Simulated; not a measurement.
# What PBE and MP2 cost for C9H12NO2Re

C9H12NO2Re has 25 atoms, and is taken here as neutral and with spin multiplicity 3, which need not be its ground state. A run at the MP2/def2-SVP level (260 basis functions) took 30 s, on 4 threads of an AMD EPYC 7R43 (Zen 3), building on an earlier run. Every run below took under five minutes.

Neighbour distances include: Re–N 2.41 Å, Re–C 1.89 to 2.65 Å, C–O 1.18 Å, C–N 1.47 Å. Single points, computed with an electronic-structure code. Settings: unrestricted; no search from other starts; core potential; started from an earlier run. Hardware for each run: 4 threads of an AMD EPYC 7R43 (Zen 3).

| Method | Basis | Energy (hartree) | Correlation energy (hartree) | Wall time | Notes |
| --- | --- | --- | --- | --- | --- |
| PBE-D4 | def2-TZVP (484 functions) | −633.32210 | – | 33 s |  |
| B97M-V | def2-TZVP (484 functions) | −633.85752 | – | 1.7 min |  |
| r²SCAN-D4 | def2-TZVP (484 functions) | −633.66086 | – | 76 s |  |
| PBE0-D4 | def2-TZVP (484 functions) | −633.27689 | – | 2.0 min |  |
| B2PLYP | def2-TZVP (484 functions) | −633.29921 | – | 1.9 min | 12 frozen orbitals |
| MP2 | def2-SVP (260 functions) | −631.19627 | −2.17441 | 30 s | 12 frozen orbitals |

No ratio to PBE-D4/def2-TZVP is drawn for the higher levels, because of different settings or a start from an earlier run.

The MP2/def2-SVP run was launched with `dft run in.yaml --threads 4 --pin off --events-out ev --progress --plain --max-ram 9574MiB`.

Times are wall-clock times, each measured once on a shared host, where other jobs can slow it. The program was a development build of December 2026, and later builds may differ in speed. The results hold for the settings shown, and need not be converged.
